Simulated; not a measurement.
# What PBE and B2GP-PLYP cost for CH7AlO2Si

CH7AlO2Si has 12 atoms, and is taken here with a charge of +1 and with spin multiplicity 2. A run at the B2GP-PLYP/def2-mTZVP level (132 basis functions) needed 16 s, on 4 threads of an Arm Neoverse V1. Every run below took under a minute.

Neighbour distances include: Al–Si 2.47 Å, Si–O 1.67 Å, Al–O 1.70 Å, Si–C 1.87 Å. Single points, run with an electronic-structure code. Settings: unrestricted. Each one ran with 4 threads of an Arm Neoverse V1.

| Method | Basis | Energy (hartree) | Wall time | Notes |
| --- | --- | --- | --- | --- |
| PBE-D3(BJ)-ATM | 6-31++G** (140 functions) | −723.94107 | 5.0 s |  |
| B2GP-PLYP | def2-mTZVP (132 functions) | −723.96307 | 16 s | 13 frozen orbitals; also forces |

No cost ratio is given, since the runs differ in settings.

The B2GP-PLYP/def2-mTZVP run was launched with `dft run in.yaml --threads 4 --pin off --events-out ev --progress --plain --max-ram 10444MiB`.

Each time is the wall time of a single run on a shared host, where other jobs can slow it. The times of the program are those of a development build of December 2026. Unless noted, its times include a search for a lower state from other starts. The results hold for the settings shown, and need not be converged.
